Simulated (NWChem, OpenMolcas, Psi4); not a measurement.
# What CCSD(T) cost for C4H8

C4H8 has 12 atoms, and is taken here with a charge of +1 and with spin multiplicity 2. A run at the CCSD(T)/6-31G* level (72 basis functions) needed 52 s in Psi4, on 1 thread of an Intel Xeon 6975P-C (Granite Rapids).

Neighbour distances: C–C 1.54 Å, C–H 1.09 Å. Single points, computed with Psi4 1.11. Settings: 6-31G* (72 functions); unrestricted.

| Method | Energy (hartree) | Correlation energy (hartree) | Wall time | Hardware | Notes |
| --- | --- | --- | --- | --- | --- |
| r²SCAN | −156.71074 | – | 1.9 min | 1 thread, AMD EPYC 9R45 (Zen 5) |  |
| HF | −155.67049 | – | 3.3 s | 1 thread, Intel Xeon Platinum 8488C (Sapphire Rapids) |  |
| B3LYP | −156.80950 | – | 33 s | 1 thread, AMD EPYC 9R45 (Zen 5) | also forces |
| HSE06 | −156.62581 | – | 3.5 min | 1 thread, Intel Xeon Platinum 8259CL (Cascade Lake) | also forces |
| ωB97M-V | −156.70160 | – | 5.0 min | 1 thread, Intel Xeon 6975P-C (Granite Rapids) |  |
| B2PLYP | −156.59212 | – | 60 s | 1 thread, Intel Xeon Platinum 8259CL (Cascade Lake) | 4 frozen orbitals; density fitting for correlation |
| MP2 | −156.20419 | −0.53370 | 4.2 s | 1 thread, Intel Xeon Platinum 8488C (Sapphire Rapids) | 4 frozen orbitals |
| MP3 | −156.23878 | −0.56829 | 12 s | 1 thread, Intel Xeon Platinum 8259CL (Cascade Lake) | 4 frozen orbitals |
| CCSD | −156.24400 | −0.57351 | 41 s | 1 thread, Intel Xeon Platinum 8488C (Sapphire Rapids) | 4 frozen orbitals |
| CCSD(T) | −156.26525 | −0.59476 | 52 s | 1 thread, Intel Xeon 6975P-C (Granite Rapids) | 4 frozen orbitals |

On like hardware and at like settings, CCSD took about 9.8 times as long as MP2. No ratio to MP2 is drawn for MP3 or CCSD(T), since the runs differ in hardware. MP2 gives 90 % of the correlation energy of CCSD(T).

The geometry is the same as above. Single points, computed with OpenMolcas 26.06. Settings: 6-31G* (72 functions). Each run used 1 thread of an Arm Neoverse V2.

| Method | Energy (hartree) | Notes |
| --- | --- | --- |
| PBE | −156.59716 | unrestricted |
| M06-L | −156.79121 | unrestricted |
| HF | −155.71189 | unrestricted |
| B3LYP | −156.81767 | unrestricted |
| CCSD(T) | −156.28440 | 4 frozen orbitals; restricted open-shell |

The geometry is the same as above. Single points, run with NWChem 7.3.0. Settings: 6-31G* (72 functions); unrestricted. Each one ran with 1 thread of an Intel Xeon Platinum 8259CL (Cascade Lake).

| Method | Energy (hartree) | Correlation energy (hartree) | Notes |
| --- | --- | --- | --- |
| ωB97X | −156.75481 | – |  |
| B2PLYP | −156.59220 | – | 4 frozen orbitals |
| MP3 | −156.25461 | −0.54250 | 4 frozen orbitals |

The CCSD(T) (Psi4) run was launched with `psi4 -i c4h8.inp -o c4h8.out -n 1`.

Times are wall-clock times, each measured once on a host shared with other jobs, which makes it rough. The results hold for the settings shown, and need not be converged.
